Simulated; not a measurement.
# The cost of calculations on Si3H4

Si3H4 (SMILES [Si]=[SiH][SiH3]) has 7 atoms, and is taken here as neutral and with spin multiplicity 3, which need not be its ground state. A run at the r²SCAN-D4/def2-SVP level (74 basis functions) took 2.3 s, on 2 threads of an Arm Neoverse V1. Every run below took under ten seconds.

Neighbour distances: Si–Si 2.21 to 2.31 Å, Si–H 1.47 to 1.51 Å. Single points, computed with an electronic-structure code. Settings: unrestricted. Hardware for each run: 2 threads of an Arm Neoverse V1.

| Method | Basis | Energy (hartree) | Wall time | Notes |
| --- | --- | --- | --- | --- |
| r²SCAN-D4 | def2-SVP (74 functions) | −870.40393 | 2.3 s | no search from other starts |
| HF | STO-3G (31 functions) | −859.00307 | 0.32 s |  |

No ratio is drawn from the two times, since the runs differ in settings.

The r²SCAN-D4/def2-SVP run was launched with `dft run input.yaml --threads 2 --pin off --max-ram 4350MiB --events-out events.jsonl --progress --plain --runs-dir runs`.

Each time is the wall time of a single run on a shared host, where other jobs can slow it. The times of the program are those of a development build of December 2026. Unless noted, its times include a search for a lower state from other starts. Results belong to these settings; their convergence is not shown here.
